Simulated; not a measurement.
# What r²SCAN and CCSD(T) cost for C4H5FO3S

C4H5FO3S (SMILES O=C(O)COC(S)=CF) has 14 atoms, and is taken here as neutral and with spin multiplicity 1. A run at the CCSD(T)/def2-SVP level (155 basis functions) needed 2.3 min, on 2 threads of an Arm Neoverse V2. Every run below took under five minutes.

Neighbour distances include: C–S 1.77 Å, C–F 1.35 Å, C–O 1.20 to 1.41 Å, C–C 1.34 to 1.52 Å. Single points, run with an electronic-structure code. Hardware for each run: 2 threads of an Arm Neoverse V2.

| Method | Basis | Energy (hartree) | Correlation energy (hartree) | Wall time | Notes |
| --- | --- | --- | --- | --- | --- |
| MP2 | def2-TZVPP (360 functions) | −877.86780 | −1.75263 | 26 s | 13 frozen orbitals |
| CCSD(T) | def2-SVP (155 functions) | −876.87774 | −1.47720 | 2.3 min | 13 frozen orbitals |

No ratio is drawn from the two times, since the runs differ in settings.

Another geometry was used too. Neighbour distances include: C–S 1.77 Å, C–F 1.36 Å, C–O 1.20 to 1.41 Å, C–C 1.33 to 1.52 Å. Single point, run with an electronic-structure code. Settings: def2-SVP (155 functions); no search from other starts. r²SCAN-D4 took 3.9 s on 2 threads of an Arm Neoverse V2. Result: energy −878.34616 hartree, HOMO–LUMO gap 4.49 eV.

The CCSD(T)/def2-SVP run was launched with `dft run input.yaml --threads 2 --pin off --max-ram 5220MiB --events-out events.jsonl --progress --plain --runs-dir runs`.

Each time is the wall time of a single run on a host shared with other jobs, which makes it rough. The times of the program are those of a development build of December 2026. Unless noted, its times include a search for a lower state from other starts. Results belong to these settings; their convergence is not shown here.
